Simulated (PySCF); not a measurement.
What OPBE and PBE0 cost for C6H6FO2

C6H6FO2 (SMILES C=C(C)C(F)=CC(=O)[O-]) has 15 atoms, and is taken here with a charge of −1 and with spin multiplicity 1. An NMR calculation at the PBE0/pcSseg-1 level (183 basis functions) took 36 s in PySCF, on 1 thread of an Intel Xeon at 2.7 GHz. Every run below took under a minute.

Neighbour distances: C–F 1.40 Å, C–O 1.23 Å, C–C 1.32 to 1.57 Å, C–H 1.08 to 1.09 Å. NMR calculations, computed with PySCF 2.14.0 (with in-house routines). Settings: density fitting. Each run used 1 thread of an Intel Xeon at 2.7 GHz.

Method  Basis                     Mean C shielding (ppm)  Mean H shielding (ppm)  HOMO–LUMO gap (eV)  Wall time  Notes
OPBE    pcseg-1 (156 functions)   79.8                    28.15                   2.71                46 s
PBE0    pcSseg-1 (183 functions)  63.9                    27.74                   5.36                36 s       continuum solvent, chloroform

No ratio is drawn from the two times, since the runs differ in settings.

Times are wall-clock times, each measured once on a shared host, where other jobs can slow it. The results hold for the settings shown, and need not be converged.
